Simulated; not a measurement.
# How long does r²SCAN take for CHCuFGaO?

CHCuFGaO has 6 atoms, and is taken here as neutral and with spin multiplicity 1. A run at the r²SCAN-D4/def2-SVP level (110 basis functions) finished in 3.0 s, on 2 threads of an Arm Neoverse V1.

Neighbour distances include: Cu–Ga 2.61 Å, Cu–F 1.88 Å, Cu–C 1.91 Å, C–O 1.26 Å. Single points, computed with an electronic-structure code. Hardware for each run: 2 threads of an Arm Neoverse V1.
- r²SCAN-D4 (def2-SVP, 110 functions; no search from other starts): 3.0 s; energy −3778.42014 hartree
- HF (STO-3G, 52 functions): 4.5 s; energy −3730.86149 hartree

No ratio is drawn from the two times, since the runs differ in settings.

The r²SCAN-D4/def2-SVP run was launched with `dft run input.yaml --threads 2 --pin off --max-ram 4350MiB --events-out events.jsonl --progress --plain --runs-dir runs`.

Each time is the wall time of a single run on a host shared with other jobs, which makes it rough. The times of the program are those of a development build of December 2026. Unless noted, its times include a search for a lower state from other starts. The results hold for the settings shown, and need not be converged.
